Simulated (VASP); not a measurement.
# CuOF3: results and run times by method

The system is a crystal of composition CuOF3. A run at the r²SCAN level (5 atoms, 9×9×3 k mesh) took 14 min in VASP, with 1 MPI rank on an AMD EPYC (Zen 3).

Cell: 5 atoms, space group P4/mmm, edges of 2.784, 2.784 and 8.926 Å, angles of 90°, 13.84 Å³ per atom. Single point with forces, stress and populations, run with VASP 6.6.1. Settings: plane waves to 600 eV with PAW (Cu, F, O); a 7×7×3 k mesh; spin-polarised. PBEsol took 2.4 min with 1 MPI rank on an AMD EPYC (Zen 5). Result: no gap, pressure 0.0 GPa, largest force 0.214 eV/Å.

Another cell: 5 atoms, space group P4/mmm, edges of 2.803, 2.803 and 7.255 Å, angles of 90°, 11.40 Å³ per atom. Single point with forces, stress, populations and fields on a grid, computed with VASP 6.6.1. Settings: plane waves to 660 eV with PAW (Cu, F, O); a 9×9×3 k mesh; spin-polarised. r²SCAN took 14 min with 1 MPI rank on an AMD EPYC (Zen 3). Result: no gap, pressure 0.5 GPa, largest force 0.394 eV/Å, net moment 0.59 μB.

The time of r²SCAN includes a first step with PBE, which took 6.3 min.

Each step of the r²SCAN run was launched with `mpirun -np 1 vasp_std > vasp.out`.

Each time is the wall time of a single run on a host shared with other jobs, which makes it rough. The results hold for the settings shown, and need not be converged.
